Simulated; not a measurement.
# Timings for C4H8OS: r²SCAN, CCSD(T) and more

C4H8OS (SMILES CC1OCC1S) has 14 atoms, and is taken here as neutral and with spin multiplicity 1. A run at the CCSD(T)/def2-SVP level (128 basis functions) needed 30 s, on 2 threads of an Arm Neoverse V2. Every run below took under a minute.

Neighbour distances include: C–S 1.82 Å, C–O 1.44 Å, C–C 1.51 to 1.55 Å, S–H 1.35 Å. Single points, computed with an electronic-structure code. Hardware for each run: 2 threads of an Arm Neoverse V2.

| Method | Basis | Energy (hartree) | Correlation energy (hartree) | Wall time | Notes |
| --- | --- | --- | --- | --- | --- |
| MP2 | def2-TZVPP (309 functions) | −629.67158 | −1.09028 | 13 s | 10 frozen orbitals |
| CCSD(T) | def2-SVP (128 functions) | −629.14467 | −0.96530 | 30 s | 10 frozen orbitals |

No ratio is drawn from the two times, since the runs differ in settings.

Another geometry was used too. Neighbour distances include: C–S 1.82 Å, C–O 1.43 to 1.44 Å, C–C 1.52 to 1.54 Å, S–H 1.33 Å. Single point, computed with an electronic-structure code. Settings: def2-SVP (128 functions); no search from other starts. r²SCAN-D4 took 2.5 s on 2 threads of an Arm Neoverse V2. Result: energy −630.15487 hartree, HOMO–LUMO gap 6.03 eV.

The CCSD(T)/def2-SVP run was launched with `dft run input.yaml --threads 2 --pin off --max-ram 5220MiB --events-out events.jsonl --progress --plain --runs-dir runs`.

Times are wall-clock times, each measured once on a host shared with other jobs, which makes it rough. The program was a development build of December 2026, and later builds may differ in speed. Unless noted, its times include a search for a lower state from other starts. Results belong to these settings; their convergence is not shown here.
